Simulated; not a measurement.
How long does CCSD(T) take for C2H7BOSe?

C2H7BOSe (SMILES B[Se]C(C)O) has 12 atoms, and is taken here as neutral and with spin multiplicity 1. A run at the CCSD(T)/def2-TZVPP level (270 basis functions) took 5.7 min, on 4 threads of an Arm Neoverse V1.

Neighbour distances include: C–Se 2.00 Å, B–Se 1.89 Å, C–O 1.39 Å, C–C 1.50 Å. Single points, computed with an electronic-structure code. Each run used 4 threads of an Arm Neoverse V1.

Method     Basis                       Energy (hartree)  Correlation energy (hartree)  HOMO–LUMO gap (eV)  Dipole (D)  Wall time  Notes
PBE-D4     def2-TZVPP (270 functions)  −2581.53988       –                             4.17                1.19        3.1 s      also forces
r²SCAN-D4  def2-TZVPP (270 functions)  −2582.01383       –                             4.71                1.26        6.0 s      also forces
PBE0-D4    def2-TZVPP (270 functions)  −2581.63550       –                             6.22                –           3.7 s
ωB97M-V    def2-TZVPP (270 functions)  −2581.90546       –                             10.25               1.16        15 s       also forces
ωB97X-V    def2-TZVPP (270 functions)  −2581.85238       –                             10.55               –           10 s
B2PLYP     def2-TZVPP (270 functions)  −2581.59558       –                             –                   –           7.5 s      13 frozen orbitals
MP2        def2-QZVPP (527 functions)  −2580.65076       −1.32187                      –                   –           34 s       13 frozen orbitals
CCSD(T)    def2-TZVPP (270 functions)  −2580.32173       −1.04833                      –                   –           5.7 min    13 frozen orbitals

At the same numerical settings on the same kind of machine, r²SCAN-D4/def2-TZVPP took about 1.9 times as long as PBE-D4/def2-TZVPP, and ωB97M-V/def2-TZVPP about 4.7 times. No ratio to PBE-D4/def2-TZVPP is drawn for the other higher levels, since the runs differ in settings.

The CCSD(T)/def2-TZVPP run was launched with:
    dft run in.yaml --threads 4 --pin off --events-out ev --progress --plain --max-ram 10444MiB

Times are wall-clock times, each measured once on a host shared with other jobs, which makes it rough. The program was a development build of December 2026, and later builds may differ in speed. Unless noted, its times include a search for a lower state from other starts. The results hold for the settings shown, and need not be converged.
